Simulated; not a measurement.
# Timings for La36O53Cl: PBE, HSE06 and more

The system is a supercell of composition La36O53Cl with a charge of −1 per cell. A run at the HSE06 level (90 atoms, 1×1×1 k mesh) needed 1.7 min, on one NVIDIA H100 GPU and 4 threads of an AMD EPYC 7R13 (Zen 3), building on an earlier run. Every run below took under five minutes.

Cell: 90 atoms, edges of 11.822, 11.822 and 12.376 Å, angles of 90°, 90° and 120°, 16.64 Å³ per atom. Single points with forces, run with an electronic-structure code. Settings: spin-polarised; total moment held. Each one ran with one NVIDIA H100 GPU and 4 threads of an AMD EPYC 7R13 (Zen 3).
- PBE (plane waves to 420 eV with PAW (an earlier set); 2×2×2 shifted mesh; started from an earlier run; also populations, field gradients and analysis of states): 39 s; gap 0.20 eV, largest force 0.128 eV/Å, net moment 2.00 μB
- r²SCAN (plane waves to 500 eV with PAW (an earlier set); 1×1×1 mesh): 7.8 s; gap 0.22 eV, largest force 0.132 eV/Å, net moment 2.00 μB
- HSE06 (plane waves to 420 eV with PAW (an earlier set); 1×1×1 mesh; started from an earlier run; also populations, field gradients and analysis of states): 1.7 min; gap 0.54 eV, largest force 0.364 eV/Å, net moment 2.00 μB

No ratio to PBE is drawn for r²SCAN or HSE06, since the runs differ in settings.

Each time is the wall time of a single run on a host shared with other jobs, which makes it rough. Other jobs may have used the GPU too. The program was a development build of December 2026, and later builds may differ in speed. With spin, its times can include a search for a lower state. Gaps lie between the cell's highest filled and lowest empty level on the k mesh. The results hold for the settings shown, and need not be converged.
